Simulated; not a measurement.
# Timings for Sb3: PBE, CCSD(T) and more

Sb3 has 3 atoms, and is taken here as neutral and with spin multiplicity 2. A run at the CCSD(T)/def2-SVP level (78 basis functions) took 5.5 s, on 4 threads of an Arm Neoverse V1, building on an earlier run. Every run below took under a minute.

Neighbour distances: Sb–Sb 2.72 to 2.89 Å. Single points, run with an electronic-structure code. Settings: unrestricted; no search from other starts; core potential; started from an earlier run. Each one ran with 4 threads of an Arm Neoverse V1.

| Method | Basis | Energy (hartree) | Correlation energy (hartree) | Dipole (D) | Wall time | Notes |
| --- | --- | --- | --- | --- | --- | --- |
| PBE-D4 | def2-TZVP (150 functions) | −720.83324 | – | – | 2.5 s |  |
| revPBE-D4 | def2-TZVP (150 functions) | −720.98594 | – | – | 2.7 s |  |
| r²SCAN-D4 | def2-TZVP (150 functions) | −721.11540 | – | – | 5.5 s |  |
| HF | def2-TZVP (150 functions) | −717.86281 | – | – | 6.0 s |  |
| BHLYP-D4 | def2-TZVP (150 functions) | −720.63784 | – | – | 4.0 s |  |
| PBE0-D4 | def2-TZVP (150 functions) | −720.85617 | – | 0.50 | 4.8 s | also forces |
| ωB97X-V | def2-TZVP (150 functions) | −720.74803 | – | – | 10 s |  |
| B2PLYP | def2-TZVP (150 functions) | −720.20379 | – | – | 6.0 s | 12 frozen orbitals |
| MP2 | def2-TZVP (150 functions) | −718.83779 | −0.97496 | – | 3.6 s | 12 frozen orbitals |
| RPA@PBE | def2-TZVP (150 functions) | −719.13196 | −1.33096 | – | 6.0 s | 12 frozen orbitals |
| CCSD(T) | def2-SVP (78 functions) | −718.18077 | −0.33918 | – | 5.5 s | 12 frozen orbitals |

No ratio to PBE-D4/def2-TZVP is drawn for the higher levels, because of different settings or a start from an earlier run. ⟨S²⟩ of the unrestricted determinant reaches 1.44, against 0.75 for a pure spin state.

The CCSD(T)/def2-SVP run was launched with `dft run in.yaml --threads 4 --pin off --events-out ev --progress --plain --max-ram 3916MiB`.

Each time is the wall time of a single run on a shared host, where other jobs can slow it. The program was a development build of December 2026, and later builds may differ in speed. The results hold for the settings shown, and need not be converged.
